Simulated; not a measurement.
# The cost of calculations on BSi2H4Cl

BSi2H4Cl (SMILES [SiH2]=[B-]([SiH2+])Cl) has 8 atoms, and is taken here as neutral and with spin multiplicity 1. A run at the r²SCAN-D4/def2-SVP level (88 basis functions) took 1.4 s, on 1 thread of an Intel Xeon 6975P-C (Granite Rapids). Every run below took under ten seconds.

Neighbour distances: B–Cl 1.87 Å, B–Si 1.87 Å, Si–H 1.47 Å. Single points, run with an electronic-structure code. Hardware for each run: 1 thread of an Intel Xeon 6975P-C (Granite Rapids).
- r²SCAN-D4 (def2-SVP, 88 functions; no search from other starts): 1.4 s; energy −1065.93942 hartree, HOMO–LUMO gap 1.55 eV
- HF (STO-3G, 36 functions): 0.16 s; energy −1052.38965 hartree

No ratio is drawn from the two times, since the runs differ in settings.

The r²SCAN-D4/def2-SVP run was launched with `dft run input.yaml --threads 1 --pin off --max-ram 2610MiB --events-out events.jsonl --progress --plain --runs-dir runs`.

Times are wall-clock times, each measured once on a shared host, where other jobs can slow it. The program was a development build of December 2026, and later builds may differ in speed. Unless noted, its times include a search for a lower state from other starts. Results belong to these settings; their convergence is not shown here.
